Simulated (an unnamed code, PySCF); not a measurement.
# What r²SCAN and CCSD(T) cost for C7H7F2

C7H7F2 (SMILES FC(F)C1=CC[CH+]C=C1) has 16 atoms, and is taken here with a charge of +1 and with spin multiplicity 1. A run at the CCSD(T)/def2-SVP level (161 basis functions) needed 69 s in the unnamed code, on 4 threads of an Arm Neoverse V1.

Neighbour distances: C–F 1.35 Å, C–C 1.38 to 1.52 Å, C–H 1.09 to 1.12 Å. Single points, run with the unnamed code. Hardware for each run: 4 threads of an Arm Neoverse V1.

| Method | Basis | Energy (hartree) | Correlation energy (hartree) | Wall time | Notes |
| --- | --- | --- | --- | --- | --- |
| MP2 | def2-TZVPP (377 functions) | −469.50797 | −1.57520 | 15 s | 9 frozen orbitals |
| CCSD(T) | def2-SVP (161 functions) | −468.75128 | −1.36267 | 69 s | 9 frozen orbitals |

No ratio is drawn from the two times, since the runs differ in settings.

Another geometry was used too. Neighbour distances: C–F 1.33 to 1.37 Å, C–C 1.34 to 1.59 Å, C–H 1.05 to 1.16 Å. The geometry need not be a minimum. NMR calculation, run with PySCF 2.14.0 (with in-house routines). Settings: pcSseg-1 (188 functions); density fitting; PBE0. Result: mean C shielding 41.3 ppm, mean H shielding 23.48 ppm, HOMO–LUMO gap 4.74 eV.

Another geometry was used too. Neighbour distances: C–F 1.34 to 1.35 Å, C–C 1.37 to 1.52 Å, C–H 1.08 to 1.11 Å. Single point, computed with the unnamed code. Settings: def2-SVP (161 functions); no search from other starts. r²SCAN-D4 took 2.4 s on 4 threads of an Arm Neoverse V1. Result: energy −469.73979 hartree.

The CCSD(T)/def2-SVP run was launched with `dft run input.yaml --threads 4 --pin off --max-ram 7830MiB --events-out events.jsonl --progress --plain --runs-dir runs`.

Times are wall-clock times, each measured once on a shared host, where other jobs can slow it. The times of the unnamed code are those of a development build of December 2026. Unless noted, its times include a search for a lower state from other starts. The results hold for the settings shown, and need not be converged.
